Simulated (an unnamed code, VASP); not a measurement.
What r²SCAN cost for Hf12N9

The system is a slab of composition Hf12N9. A run at the r²SCAN+rVV10 level (21 atoms, 9×9×1 k mesh) needed 7.2 s in the unnamed code, on one NVIDIA H100 GPU and 4 threads of an AMD EPYC 7R13 (Zen 3).

Cell: 21 atoms, edges of 5.530, 5.530 and 29.027 Å, angles of 90°, 90° and 120°. Single point with forces, run with the unnamed code. Settings: plane waves to 500 eV with PAW (an earlier set); a 9×9×1 k mesh; no spin polarisation. r²SCAN+rVV10 took 7.2 s on one NVIDIA H100 GPU and 4 threads of an AMD EPYC 7R13 (Zen 3). Result: no gap, largest force 0.640 eV/Å.

The forces show that the atoms are well away from equilibrium.

Another structure of this composition: 21 atoms, edges of 5.570, 5.570 and 29.139 Å, angles of 90°, 90° and 120°. Single point with forces, stress and fields on a grid, computed with VASP 6.6.1. Settings: plane waves to 520 eV with PAW (Hf_pv, N); a 9×9×1 k mesh; no spin polarisation; PBE-D3(BJ). Result: no gap, largest force 0.805 eV/Å.

The forces show that the atoms are well away from equilibrium.

Times are wall-clock times, each measured once on a shared host, where other jobs can slow it. Other jobs may have used the GPU too. The unnamed code was a development build of December 2026, and later builds may differ in speed. The results hold for the settings shown, and need not be converged.
